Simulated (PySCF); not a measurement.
# The cost of calculations on C6H12Ge

C6H12Ge (SMILES C=[CH][GeH]1[CH2]C[CH]1C) has 19 atoms, and is taken here as neutral and with spin multiplicity 1. An NMR calculation at the PBE0/pcSseg-1 level (203 basis functions) finished in 67 s in PySCF, on 1 thread of an Arm Neoverse N1. Every run below took under five minutes.

Neighbour distances: Ge–C 1.94 to 1.99 Å, C–C 1.34 to 1.55 Å, Ge–H 1.55 Å, C–H 1.10 Å. NMR calculations, run with PySCF 2.14.0 (with in-house routines). Settings: pcSseg-1 (203 functions); density fitting. Each one ran with 1 thread of an Arm Neoverse N1.
- PBE0 (also field gradients): 67 s; mean C shielding 119.5 ppm, mean H shielding 28.19 ppm, HOMO–LUMO gap 6.73 eV
- WP04: 63 s; mean C shielding 105.8 ppm, mean H shielding 28.68 ppm, HOMO–LUMO gap 5.85 eV

No ratio is drawn from the two times, since the runs differ in settings.

Times are wall-clock times, each measured once on a host shared with other jobs, which makes it rough. The results hold for the settings shown, and need not be converged.
